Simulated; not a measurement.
# TiHOCl3: results and run times by method

TiHOCl3 has 6 atoms, and is taken here with a charge of −1 and with spin multiplicity 2. A run at the MP2/def2-SVP level (104 basis functions) took 23 s, on 1 thread of an Arm Neoverse V2. Every run below took under a minute.

Neighbour distances: Ti–Cl 2.32 to 2.33 Å, Ti–O 1.83 Å, O–H 0.97 Å. Single points, run with an electronic-structure code. Settings: def2-SVP (104 functions); unrestricted. Hardware for each run: 1 thread of an Arm Neoverse V2.

| Method | Energy (hartree) | Correlation energy (hartree) | Wall time | Notes |
| --- | --- | --- | --- | --- |
| PBE | −2304.75381 | – | 23 s |  |
| HF | −2302.11514 | – | 20 s |  |
| B3LYP | −2305.68183 | – | 24 s |  |
| MP2 | −2302.93356 | −0.81842 | 23 s | 21 frozen orbitals |

No ratio to PBE is drawn for B3LYP or MP2, because of searches for a lower state.

The MP2 run was launched with `dft run run.yaml --threads 1 --pin off --max-ram 3480MiB --events-out events.jsonl --progress --plain --runs-dir runs`.

Times are wall-clock times, each measured once on a shared host, where other jobs can slow it. The times of the program are those of a development build of December 2026. Unless noted, its times include a search for a lower state from other starts. Results belong to these settings; their convergence is not shown here.
